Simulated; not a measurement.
# Timings for GaSiH5: PBE, CCSD(T) and more

GaSiH5 has 7 atoms, and is taken here with a charge of +1 and with spin multiplicity 2. A run at the CCSD(T)/def2-TZVPP level (160 basis functions) finished in 9.5 s, on one NVIDIA H100 GPU and 2 threads of an AMD EPYC 7R13 (Zen 3), building on an earlier run. Every run below took under ten seconds.

Neighbour distances: Ga–Si 2.42 Å, Ga–H 1.58 Å, Si–H 1.48 to 1.49 Å. Single points, run with an electronic-structure code. Settings: unrestricted.

| Method | Basis | Energy (hartree) | Correlation energy (hartree) | Wall time | Hardware | Notes |
| --- | --- | --- | --- | --- | --- | --- |
| PBE-D4 | def2-TZVP (115 functions) | −2216.52578 | – | 1.4 s | 2 threads, AMD EPYC 7R13 (Zen 3) | no search from other starts; started from an earlier run |
| r²SCAN-D4 | def2-TZVP (115 functions) | −2216.93352 | – | 3.4 s | 2 threads, AMD EPYC 7R13 (Zen 3) | no search from other starts; started from an earlier run |
| PBE0-D4 | def2-TZVP (115 functions) | −2216.59469 | – | 2.8 s | 2 threads, AMD EPYC 7R13 (Zen 3) |  |
| CCSD(T) | def2-TZVPP (160 functions) | −2215.12752 | −0.38303 | 9.5 s | 1 × NVIDIA H100 + 2 threads, AMD EPYC 7R13 (Zen 3) | 14 frozen orbitals; no search from other starts; started from an earlier run |

No ratio to PBE-D4/def2-TZVP is drawn for r²SCAN-D4/def2-TZVP, PBE0-D4/def2-TZVP or CCSD(T)/def2-TZVPP, because of different hardware or settings or a start from an earlier run.

The CCSD(T)/def2-TZVPP run was launched with `dft run in.yaml --threads 2 --pin off --events-out ev --progress --plain --max-ram 32768MiB --backend cuda --devices 0, --max-vram 18GiB`.

Each time is the wall time of a single run on a shared host, where other jobs can slow it. Other jobs may have used the GPU too. The program was a development build of December 2026, and later builds may differ in speed. Unless noted, its times include a search for a lower state from other starts. The results hold for the settings shown, and need not be converged.
